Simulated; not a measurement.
# How long does HSE06 take for In32CO47?

The system is a supercell of composition In32CO47 with a charge of −2 per cell. A run at the HSE06 level (80 atoms, 1×1×1 shifted k mesh) needed 25 s, on one NVIDIA GB200 GPU and 8 threads of an Arm Neoverse V2.

Cell: 80 atoms, edges of 10.161 Å, angles of 90°, 13.12 Å³ per atom. Single point with forces, populations and analysis of states, computed with an electronic-structure code. Settings: plane waves to 420 eV with PAW; a 1×1×1 shifted k mesh; no spin polarisation; symmetry off. HSE06 took 25 s on one NVIDIA GB200 GPU and 8 threads of an Arm Neoverse V2. Result: gap 1.61 eV, largest force 0.324 eV/Å.

Starting cell: 80 atoms, edges of 10.161 Å, angles of 90°, 13.12 Å³ per atom. Its atoms' positions may differ from those above. Relaxation of the atoms, run with an electronic-structure code. Further output: populations. Settings: plane waves to 420 eV with PAW; a 1×1×1 shifted k mesh; no spin polarisation; symmetry off. PBEsol took 4.4 s on one NVIDIA GB200 GPU and 8 threads of an Arm Neoverse V2. Result: gap 0.84 eV.

The HSE06 run was launched with `dft run in.yaml --threads 8 --pin off --max-ram 118750MiB --runs-dir r --events-out ev --progress --plain --backend cuda --devices 0, --max-vram 170GiB`.

Each time is the wall time of a single run on a shared host, where other jobs can slow it. Other jobs may have used the GPU too. The times of the program are those of a development build of December 2026. Gaps lie between the cell's highest filled and lowest empty level on the k mesh. The results hold for the settings shown, and need not be converged.
